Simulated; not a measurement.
# C8H16ClHfNSi at 9 levels of theory: results, times and hardware

C8H16ClHfNSi has 28 atoms, and is taken here as neutral and with spin multiplicity 1. A run at the CCSD(T)/def2-SVP level (274 basis functions) took 6.5 s, on one NVIDIA H100 GPU and 11 threads of an AMD EPYC 7R13 (Zen 3). Every run below took under ten seconds.

Neighbour distances include: Hf–Cl 2.38 Å, Hf–N 2.03 Å, Hf–C 2.23 to 3.10 Å, Si–C 1.86 Å. Single points, computed with an electronic-structure code. Settings: core potential. Each one ran with one NVIDIA H100 GPU and 11 threads of an AMD EPYC 7R13 (Zen 3).

| Method | Basis | Energy (hartree) | Correlation energy (hartree) | HOMO–LUMO gap (eV) | Dipole (D) | Wall time | Notes |
| --- | --- | --- | --- | --- | --- | --- | --- |
| LDA | def2-TZVPP (643 functions) | −1161.10564 | – | 3.37 | – | 2.4 s |  |
| BLYP-D4 | def2-TZVPP (643 functions) | −1167.08087 | – | 3.50 | – | 2.4 s |  |
| B97M-V | def2-TZVPP (643 functions) | −1167.08465 | – | 3.91 | – | 3.8 s |  |
| r²SCAN-D4 | def2-TZVPP (643 functions) | −1167.01190 | – | 3.84 | 2.82 | 3.3 s | also forces |
| HSE06-D4 | def2-TZVPP (643 functions) | −1166.50511 | – | 4.70 | – | 2.7 s |  |
| PBE0-D4 | def2-TZVPP (643 functions) | −1166.54435 | – | 5.46 | – | 2.5 s |  |
| r²SCANh-D4 | def2-TZVPP (643 functions) | −1166.97698 | – | 4.58 | – | 2.9 s |  |
| B2PLYP | def2-TZVPP (643 functions) | −1166.56196 | – | – | – | 3.8 s | 19 frozen orbitals |
| CCSD(T) | def2-SVP (274 functions) | −1164.16373 | −1.92827 | – | – | 6.5 s | 19 frozen orbitals |

No ratio to LDA/def2-TZVPP is drawn for the higher levels, because of different settings or a GPU on a shared host.

The CCSD(T)/def2-SVP run was launched with `dft run in.yaml --threads 11 --pin off --events-out ev --progress --plain --max-ram 110592MiB --backend cuda --devices 0, --max-vram 75GiB`.

Each time is the wall time of a single run on a host shared with other jobs, which makes it rough. The program was a development build of December 2026, and later builds may differ in speed. Unless noted, its times include a search for a lower state from other starts. The results hold for the settings shown, and need not be converged.
